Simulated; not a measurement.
# The cost of calculations on Si15C17

The system is a supercell of composition Si15C17. A run at the HSE06 level (32 atoms, 1×1×1 shifted k mesh) finished in 6.3 s, on one NVIDIA H100 GPU and 2 threads of an AMD EPYC 7R13 (Zen 3), building on an earlier run.

Cell: 32 atoms, edges of 6.188, 6.188 and 10.129 Å, angles of 90°, 90° and 120°, 10.50 Å³ per atom. Single points with forces, computed with an electronic-structure code. Settings: a 1×1×1 shifted k mesh; no spin polarisation. Each one ran with one NVIDIA H100 GPU and 2 threads of an AMD EPYC 7R13 (Zen 3).

| Method | Basis | Gap (eV) | Largest force (eV/Å) | Wall time | Notes |
| --- | --- | --- | --- | --- | --- |
| PBE | PAW (an earlier set), 550 eV | 3.82 | 0.026 | 3.3 s |  |
| r²SCAN | PAW (an earlier set), 500 eV | 4.21 | 0.270 | 3.3 s |  |
| HSE06 | PAW (an earlier set), 420 eV | – | 0.130 | 6.3 s | started from an earlier run; also populations and analysis of states |

No ratio to PBE is drawn for r²SCAN or HSE06, since the runs differ in settings. At one k point in this cell, the results of HSE06 may be off.

Each time is the wall time of a single run on a shared host, where other jobs can slow it. Other jobs may have used the GPU too. The times of the program are those of a development build of December 2026. Gaps lie between the cell's highest filled and lowest empty level on the k mesh. The 1×1×1 mesh is coarse, and a denser one would cost more. The results hold for the settings shown, and need not be converged.
